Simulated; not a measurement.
# What PBEsol and r²SCAN cost for TeSe

The system is a periodic cell of composition TeSe. A relaxation of cell and atoms at the r²SCAN+rVV10 level (6 atoms, 6×6×4 k mesh) took 3.5 min, on 2 threads of an AMD EPYC 7R13 (Zen 3). Every run below took under five minutes.

Starting cell: 6 atoms, edges of 4.337, 4.337 and 9.601 Å, angles of 90°, 90° and 120°, 26.06 Å³ per atom. Relaxation of cell and atoms, run with an electronic-structure code. Settings: plane waves to 500 eV with PAW; a 6×6×4 k mesh; no spin polarisation. r²SCAN+rVV10 took 3.5 min on 2 threads of an AMD EPYC 7R13 (Zen 3). Result: relaxed volume 26.70 Å³/atom, no gap.

Starting cell: 6 atoms, space group P3_221, edges of 4.658, 4.658 and 10.245 Å, angles of 90°, 90° and 120°, 32.08 Å³ per atom. Relaxation of cell and atoms, computed with an electronic-structure code. Further output: fields on a grid. Settings: plane waves to 420 eV with PAW; a 6×6×2 k mesh; no spin polarisation. PBEsol took 68 s on 2 threads of an AMD EPYC 7R13 (Zen 3). Result: relaxed volume 26.06 Å³/atom, no gap.

The r²SCAN+rVV10 run was launched with `dft run input.yaml --threads 2 --pin off --max-ram 29491MiB --backend cpu --events-out ev --progress --plain --runs-dir out`.

Times are wall-clock times, each measured once on a shared host, where other jobs can slow it. The program was a development build of December 2026, and later builds may differ in speed. Results belong to these settings; their convergence is not shown here.
